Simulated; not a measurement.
# What PBE and CCSD(T) cost for C2H4Na

C2H4Na has 7 atoms, and is taken here with a charge of −1 and with spin multiplicity 1. A run at the CCSD(T)/def2-TZVPPD level (177 basis functions) took 32 s, on 2 threads of an Arm Neoverse V2.

Neighbour distances include: Na–C 2.38 Å, C–C 1.23 Å, Na–H 2.04 Å, C–H 1.07 Å. No bond of normal length joins C2H2Na and H2, which come within 2.76 Å. Single points, run with an electronic-structure code. Settings: def2-TZVPPD (177 functions). Hardware for each run: 2 threads of an Arm Neoverse V2.

| Method | Energy (hartree) | Correlation energy (hartree) | HOMO–LUMO gap (eV) | Wall time | Notes |
| --- | --- | --- | --- | --- | --- |
| PBE-D4 | −240.61512 | – | – | 1.9 s |  |
| r²SCAN-D4 | −240.75773 | – | – | 3.4 s |  |
| B3LYP-D4 | −240.87912 | – | – | 2.1 s |  |
| PBE0-D4 | −240.63323 | – | 3.68 | 2.4 s |  |
| ωB97M-V | −240.78361 | – | – | 9.0 s |  |
| CCSD(T) | −240.42079 | −0.59158 | – | 32 s | 3 frozen orbitals |

At the same numerical settings on the same kind of machine, r²SCAN-D4 took about 1.8 times as long as PBE-D4, ωB97M-V about 4.8 times and CCSD(T) about 17 times.

The CCSD(T) run was launched with `dft run in.yaml --threads 2 --pin off --events-out ev --progress --plain --max-ram 4352MiB`.

Each time is the wall time of a single run on a host shared with other jobs, which makes it rough. The program was a development build of December 2026, and later builds may differ in speed. Unless noted, its times include a search for a lower state from other starts. The results hold for the settings shown, and need not be converged.
